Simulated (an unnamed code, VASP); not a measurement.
# What PBE and HSE06 cost for YSi11O23

The system is a supercell of composition YSi11O23 with a charge of +1 per cell. A run at the HSE06 level (35 atoms, 1×1×1 shifted k mesh) took 12 s in the unnamed code, on 8 threads of an Intel Xeon 6975P-C (Granite Rapids), building on an earlier run.

Cell: 35 atoms, edges of 7.454, 7.454 and 10.042 Å, angles of 70.3°, 70.3° and 71.4°, 13.75 Å³ per atom. Single points with forces, computed with the unnamed code. Settings: a 1×1×1 shifted k mesh; no spin polarisation. Each one ran with 8 threads of an Intel Xeon 6975P-C (Granite Rapids).

| Method | Basis | Gap (eV) | Largest force (eV/Å) | Wall time | Notes |
| --- | --- | --- | --- | --- | --- |
| LDA | PAW (an earlier set), 420 eV | 4.10 | 0.546 | 1.8 s |  |
| PBE | PAW (an earlier set), 550 eV | 4.25 | 0.021 | 1.9 s |  |
| r²SCAN | PAW (an earlier set), 500 eV | 4.86 | 0.524 | 3.0 s |  |
| HSE06 | PAW (an earlier set), 420 eV | 5.96 | 0.596 | 12 s | started from an earlier run; also populations and analysis of states |

No ratio to PBE is drawn for r²SCAN or HSE06, since the runs differ in settings. The gap is 1.86 eV wider with HSE06 than with LDA.

Cell: 35 atoms, edges of 7.454, 7.454 and 10.042 Å, angles of 70.3°, 70.3° and 71.4°, 13.75 Å³ per atom. Its atoms' positions may differ from those above. Single points with forces and stress, computed with VASP 6.6.1. Settings: a 1×1×1 shifted k mesh; no spin polarisation.

| Method | Basis | Largest force (eV/Å) | Hardware | Notes |
| --- | --- | --- | --- | --- |
| PBE | PAW (O, Si, Y_sv), 520 eV | 0.093 | 1 MPI rank, Intel Xeon Platinum 8259CL (Cascade Lake) |  |
| r²SCAN | PAW (O, Si, Y_sv), 580 eV | 0.465 | 1 MPI rank, Intel Xeon Platinum 8259CL (Cascade Lake) |  |
| HSE06 | PAW (O, Si, Y_sv), 520 eV | 0.552 | 1 MPI rank, AMD EPYC 7R13 (Zen 3) | PRECFOCK = Fast |

The HSE06 (unnamed code) run was launched with `dft run input.yaml --threads 8 --pin off --max-ram 18841MiB --backend cpu --events-out ev --progress --plain --runs-dir out`.

Each time is the wall time of a single run on a shared host, where other jobs can slow it. The times of the unnamed code are those of a development build of December 2026. Gaps lie between the cell's highest filled and lowest empty level on the k mesh. The 1×1×1 mesh is coarse, and a denser one would cost more. Results belong to these settings; their convergence is not shown here.
